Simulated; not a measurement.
InH2O2F: results and run times by method

InH2O2F (SMILES [OH][In]([OH])[F]) has 6 atoms, and is taken here as neutral and with spin multiplicity 3, which need not be its ground state. A run at the CCSD(T)/def2-SVP level (78 basis functions) needed 1.8 min, on 1 thread of an Intel Xeon Platinum 8259CL (Cascade Lake). Every run below took under five minutes.

Neighbour distances: In–F 1.94 Å, In–O 1.96 to 1.97 Å, O–H 0.96 Å. Single points, computed with an electronic-structure code. Settings: def2-SVP (78 functions); unrestricted; core potential. Each one ran with 1 thread of an Intel Xeon Platinum 8259CL (Cascade Lake).

Method    Energy (hartree)  Correlation energy (hartree)  Wall time  Notes
PBE       −441.06549        –                             38 s
SVWN5     −439.29196        –                             20 s
r²SCAN    −441.25979        –                             68 s
HF        −439.20407        –                             21 s
B3LYP     −441.36221        –                             25 s
HSE06     −441.02567        –                             41 s
ωB97M-V   −441.14699        –                             3.6 min
PBE-QIDH  −440.64750        –                             20 s       7 frozen orbitals
MP2       −439.81646        −0.61239                      24 s       7 frozen orbitals
RPA@PBE   −440.14604        −1.07700                      49 s       7 frozen orbitals
CCSD(T)   −439.85288        −0.64881                      1.8 min    7 frozen orbitals

No ratio to PBE is drawn for the higher levels, because of different settings or searches for a lower state. MP2 gives 94 % of the correlation energy of CCSD(T).

The CCSD(T) run was launched with:
    dft run job.yaml --threads 1 --pin off --max-ram 2610MiB --events-out events.jsonl --progress --plain --runs-dir runs

Times are wall-clock times, each measured once on a shared host, where other jobs can slow it. The program was a development build of December 2026, and later builds may differ in speed. Unless noted, its times include a search for a lower state from other starts. Results belong to these settings; their convergence is not shown here.
